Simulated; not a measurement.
# C3H2F4O2: results and run times by method

C3H2F4O2 (SMILES O=COC(F)C(F)(F)F) has 11 atoms, and is taken here as neutral and with spin multiplicity 1. A run at the CCSD(T)/def2-SVP level (136 basis functions) took 12 s, on 4 threads of an Intel Xeon 6975P-C (Granite Rapids).

Neighbour distances: C–F 1.33 to 1.36 Å, C–O 1.19 to 1.40 Å, C–C 1.53 Å, C–H 1.10 to 1.11 Å. Single points, computed with an electronic-structure code. Each run used 4 threads of an Intel Xeon 6975P-C (Granite Rapids).

| Method | Basis | Energy (hartree) | Correlation energy (hartree) | Wall time | Notes |
| --- | --- | --- | --- | --- | --- |
| MP2 | def2-TZVPP (307 functions) | −664.46580 | −1.91767 | 5.4 s | 9 frozen orbitals |
| CCSD(T) | def2-SVP (136 functions) | −663.27707 | −1.54386 | 12 s | 9 frozen orbitals |

No cost ratio is given, since the runs differ in settings.

Another geometry was used too. Neighbour distances: C–F 1.33 to 1.36 Å, C–O 1.18 to 1.39 Å, C–C 1.54 Å, C–H 1.10 Å. Single point, run with an electronic-structure code. Settings: def2-SVP (136 functions); no search from other starts. r²SCAN-D4 took 0.91 s on 4 threads of an Intel Xeon 6975P-C (Granite Rapids). Result: energy −664.54039 hartree.

The CCSD(T)/def2-SVP run was launched with `dft run input.yaml --threads 4 --pin off --max-ram 7830MiB --events-out events.jsonl --progress --plain --runs-dir runs`.

Times are wall-clock times, each measured once on a shared host, where other jobs can slow it. The times of the program are those of a development build of December 2026. Unless noted, its times include a search for a lower state from other starts. Results belong to these settings; their convergence is not shown here.
